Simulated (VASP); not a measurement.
# Timings for FeB17N18: PBE and r²SCAN

The system is a supercell of composition FeB17N18. A run at the r²SCAN level (36 atoms, 3×3×3 k mesh) took 6.3 min in VASP, on one NVIDIA H100 GPU and 4 MPI ranks on an AMD EPYC 7R13 (Zen 3).

Cell: 36 atoms, edges of 7.505, 7.505 and 7.369 Å, angles of 90°, 90° and 120°, 9.98 Å³ per atom. Single points with forces, stress and populations, computed with VASP 6.6.1. Settings: a 3×3×3 k mesh; spin-polarised.

| Method | Basis | Gap (eV) | Pressure (GPa) | Largest force (eV/Å) | Net moment (μB) | Wall time | Hardware | Notes |
| --- | --- | --- | --- | --- | --- | --- | --- | --- |
| PBE | PAW (B, Fe, N), 520 eV | none | 13.2 | 0.237 | 3.00 | 14 min | 1 MPI rank, Intel Xeon Platinum 8488C (Sapphire Rapids) |  |
| r²SCAN | PAW (B, Fe, N), 580 eV | none | 10.3 | 0.397 | 3.00 | 6.3 min | 1 × NVIDIA H100 + 4 MPI ranks, AMD EPYC 7R13 (Zen 3) | also field gradients |

No cost ratio is given, since the runs differ in hardware and settings. The time of r²SCAN includes a first step with PBE, which took 2.9 min. A busy host probably lengthened the run of r²SCAN.

Each step of the r²SCAN run was launched with `mpirun -np 4 vasp_std > vasp.out`.

Times are wall-clock times, each measured once on a host shared with other jobs, which makes it rough. Other jobs may have used the GPU too. Results belong to these settings; their convergence is not shown here.
